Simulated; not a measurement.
# Sn3H5 at 6 levels of theory: results, times and hardware

Sn3H5 has 8 atoms, and is taken here as neutral and with spin multiplicity 2. A run at the CCSD(T)/def2-SVP level (103 basis functions) finished in 42 s, on 4 threads of an Arm Neoverse V1, building on an earlier run.

Neighbour distances: Sn–Sn 2.94 to 3.15 Å, Sn–H 1.74 to 2.03 Å. Single points, run with an electronic-structure code. Settings: unrestricted; no search from other starts; core potential; started from an earlier run. Hardware for each run: 4 threads of an Arm Neoverse V1.

| Method | Basis | Energy (hartree) | Correlation energy (hartree) | Dipole (D) | Wall time | Notes |
| --- | --- | --- | --- | --- | --- | --- |
| PBE-D4 | def2-TZVP (180 functions) | −645.87841 | – | 0.52 | 3.9 s | also forces |
| r²SCAN-D4 | def2-TZVP (180 functions) | −646.12572 | – | – | 8.5 s |  |
| PBE0-D4 | def2-TZVP (180 functions) | −645.90339 | – | – | 8.0 s |  |
| r²SCAN0-D4 | def2-TZVP (180 functions) | −646.03915 | – | – | 12 s |  |
| ωB97M-V | def2-TZVP (180 functions) | −645.71328 | – | – | 19 s |  |
| CCSD(T) | def2-SVP (103 functions) | −643.29299 | −0.38753 | – | 42 s | 12 frozen orbitals |

No ratio to PBE-D4/def2-TZVP is drawn for the higher levels, since the runs differ in settings.

The CCSD(T)/def2-SVP run was launched with `dft run in.yaml --threads 4 --pin off --events-out ev --progress --plain --max-ram 4787MiB`.

Times are wall-clock times, each measured once on a host shared with other jobs, which makes it rough. The program was a development build of December 2026, and later builds may differ in speed. The results hold for the settings shown, and need not be converged.
